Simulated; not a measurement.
# The cost of calculations on CH9AlSi2

CH9AlSi2 (SMILES [AlH2][CH2][SiH2][SiH3]) has 13 atoms, and is taken here as neutral and with spin multiplicity 1. A run at the CCSD(T)/def2-TZVPP level (283 basis functions) finished in 2.3 min, on 4 threads of an Arm Neoverse V1. Every run below took under five minutes.

Neighbour distances include: Si–Si 2.34 Å, Si–C 1.86 Å, Al–C 1.98 Å, Si–H 1.48 to 1.53 Å. Single points, run with an electronic-structure code. Each run used 4 threads of an Arm Neoverse V1.

| Method | Basis | Energy (hartree) | Correlation energy (hartree) | HOMO–LUMO gap (eV) | Dipole (D) | Wall time | Notes |
| --- | --- | --- | --- | --- | --- | --- | --- |
| LDA | def2-TZVPP (283 functions) | −861.13860 | – | 4.65 | – | 1.6 s |  |
| revPBE-D4 | def2-TZVPP (283 functions) | −864.79954 | – | 4.89 | – | 2.7 s |  |
| B97M-V | def2-TZVPP (283 functions) | −864.76364 | – | 5.35 | – | 13 s |  |
| r²SCAN-D4 | def2-TZVPP (283 functions) | −864.85182 | – | 5.40 | 1.55 | 6.5 s | also forces |
| HSE06-D4 | def2-TZVPP (283 functions) | −864.52925 | – | 6.03 | – | 4.3 s |  |
| PBE0-D4 | def2-TZVPP (283 functions) | −864.55278 | – | 6.79 | – | 3.9 s |  |
| ωB97X-V | def2-TZVPP (283 functions) | −864.81885 | – | 11.05 | – | 11 s |  |
| B2PLYP | def2-TZVPP (283 functions) | −864.54871 | – | – | – | 7.0 s | 16 frozen orbitals |
| MP2 | def2-QZVPP (537 functions) | −863.50310 | −0.55842 | – | – | 28 s | 16 frozen orbitals |
| RPA@PBE | def2-TZVPP (283 functions) | −863.87016 | −1.01317 | – | – | 6.5 s | 16 frozen orbitals |
| CCSD(T) | def2-TZVPP (283 functions) | −863.53182 | −0.61423 | – | – | 2.3 min | 16 frozen orbitals |

On like hardware and at like settings, B2PLYP/def2-TZVPP took about 4.2 times as long as LDA/def2-TZVPP, RPA@PBE/def2-TZVPP about 3.9 times and CCSD(T)/def2-TZVPP about 82 times. No ratio to LDA/def2-TZVPP is drawn for r²SCAN-D4/def2-TZVPP or MP2/def2-QZVPP, since the runs differ in settings.

The CCSD(T)/def2-TZVPP run was launched with `dft run in.yaml --threads 4 --pin off --events-out ev --progress --plain --max-ram 10444MiB`.

Each time is the wall time of a single run on a host shared with other jobs, which makes it rough. The times of the program are those of a development build of December 2026. Unless noted, its times include a search for a lower state from other starts. The results hold for the settings shown, and need not be converged.
